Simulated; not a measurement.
# The cost of calculations on Ti2

Ti2 has 2 atoms, and is taken here with a charge of +1 and with spin multiplicity 2. A run at the B2PLYP/def2-TZVPP level (128 basis functions) finished in 2.8 min, on 2 threads of an AMD EPYC 7R13 (Zen 3). Every run below took under five minutes.

Neighbour distances: Ti–Ti 1.89 Å. Single points, computed with an electronic-structure code. Settings: def2-TZVPP (128 functions); unrestricted. Hardware for each run: 2 threads of an AMD EPYC 7R13 (Zen 3).
- PBE-D4: 32 s; energy −1698.11457 hartree
- r²SCAN-D4: 3.2 min; energy −1698.46943 hartree
- B3LYP-D4: 25 s; energy −1698.56377 hartree
- PBE0-D4: 56 s; energy −1698.11999 hartree
- ωB97M-V: 49 s; energy −1698.39787 hartree
- B2PLYP (10 frozen orbitals): 2.8 min; energy −1698.19904 hartree

No ratio to PBE-D4 is drawn for the higher levels, because of searches for a lower state. ⟨S²⟩ of the unrestricted determinant reaches 1.63, against 0.75 for a pure spin state.

The B2PLYP run was launched with `dft run in.yaml --threads 2 --pin off --events-out ev --progress --plain --max-ram 32768MiB --backend cpu`.

Each time is the wall time of a single run on a host shared with other jobs, which makes it rough. The times of the program are those of a development build of December 2026. Unless noted, its times include a search for a lower state from other starts. The results hold for the settings shown, and need not be converged.
